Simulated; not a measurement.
Si4PNH12: results and run times by method

Si4PNH12 (SMILES [SiH3]N([SiH3])[SiH]([SiH3])P) has 18 atoms, and is taken here as neutral and with spin multiplicity 1. A run at the CCSD(T)/def2-SVP level (164 basis functions) needed 24 s, on 4 threads of an Arm Neoverse V2. Every run below took under a minute.

Neighbour distances include: Si–P 2.28 Å, Si–Si 2.36 Å, Si–N 1.76 to 1.77 Å, P–H 1.43 Å. Single points, run with an electronic-structure code. Hardware for each run: 4 threads of an Arm Neoverse V2.

Method   Basis                       Energy (hartree)  Correlation energy (hartree)  Wall time  Notes
MP2      def2-TZVPP (409 functions)  −1558.93020       −0.87574                      13 s       26 frozen orbitals
CCSD(T)  def2-SVP (164 functions)    −1558.27677       −0.82384                      24 s       26 frozen orbitals

No ratio is drawn from the two times, since the runs differ in settings.

Another geometry was used too. Neighbour distances include: Si–P 2.26 Å, Si–Si 2.32 Å, Si–N 1.74 to 1.76 Å, P–H 1.38 Å. Single point, computed with an electronic-structure code. Settings: def2-SVP (164 functions); no search from other starts. r²SCAN-D4 took 2.5 s on 4 threads of an Arm Neoverse V2. Result: energy −1560.65808 hartree.

The CCSD(T)/def2-SVP run was launched with:
    dft run input.yaml --threads 4 --pin off --max-ram 7830MiB --events-out events.jsonl --progress --plain --runs-dir runs

Each time is the wall time of a single run on a shared host, where other jobs can slow it. The times of the program are those of a development build of December 2026. Unless noted, its times include a search for a lower state from other starts. The results hold for the settings shown, and need not be converged.
